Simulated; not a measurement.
# MgBNH4 at 2 levels of theory: results, times and hardware

MgBNH4 has 7 atoms, and is taken here as neutral and with spin multiplicity 3, which need not be its ground state. A run at the PBE0/def2-TZVPD level (145 basis functions) finished in 32 s, on 1 thread of an Intel Xeon at 2.5 GHz (Skylake/Cascade Lake). Every run below took under a minute.

Neighbour distances include: Mg–N 1.96 Å, Mg–B 2.45 Å, B–N 1.39 Å, Mg–H 1.70 to 2.15 Å. Single point, computed with an electronic-structure code. Settings: def2-TZVPD (145 functions); unrestricted. PBE0 took 32 s on 1 thread of an Intel Xeon at 2.5 GHz (Skylake/Cascade Lake). Result: energy −281.74394 hartree.

Another geometry was used too. Neighbour distances include: Mg–N 1.92 Å, Mg–B 2.41 Å, B–N 1.37 Å, Mg–H 1.57 to 2.13 Å. Single point, run with an electronic-structure code. Settings: def2-SVP (66 functions); unrestricted; no search from other starts. r²SCAN-D4 took 6.9 s on 1 thread of an Intel Xeon at 2.5 GHz (Skylake/Cascade Lake). Result: energy −281.69927 hartree.

The PBE0/def2-TZVPD run was launched with `dft run input.yaml --threads 1 --pin off --max-ram 2610MiB --events-out events.jsonl --progress --plain --runs-dir runs`.

Times are wall-clock times, each measured once on a shared host, where other jobs can slow it. The program was a development build of December 2026, and later builds may differ in speed. Unless noted, its times include a search for a lower state from other starts. Results belong to these settings; their convergence is not shown here.
